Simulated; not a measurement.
# EuH12O6 at 3 levels of theory: results, times and hardware

EuH12O6 has 19 atoms, and is taken here with a charge of +2 and with spin multiplicity 6, which need not be its ground state. A run at the PBE0-D4/def2-TZVP level (351 basis functions) needed 14 min, on 4 threads of an Arm Neoverse V2.

Neighbour distances: Eu–O 2.38 to 2.39 Å, O–H 0.98 Å. Single points, computed with an electronic-structure code. Settings: def2-TZVP (351 functions); unrestricted; no search from other starts; core potential. Each run used 4 threads of an Arm Neoverse V2.

| Method | Energy (hartree) | Wall time | Notes |
| --- | --- | --- | --- |
| PBE-D4 | −1168.31720 | 2.0 min | started from an earlier run |
| CAM-B3LYP-D4 | −1168.58383 | 5.1 min | started from an earlier run |
| PBE0-D4 | −1168.22266 | 14 min |  |

No ratio to PBE-D4 is drawn for CAM-B3LYP-D4 or PBE0-D4, because of different settings or a start from an earlier run. ⟨S²⟩ of the unrestricted determinant reaches 9.75, against 8.75 for a pure spin state.

The PBE0-D4 run was launched with `dft run in.yaml --threads 4 --pin off --events-out ev --progress --plain --max-ram 6963MiB`.

Each time is the wall time of a single run on a shared host, where other jobs can slow it. The times of the program are those of a development build of December 2026. Results belong to these settings; their convergence is not shown here.
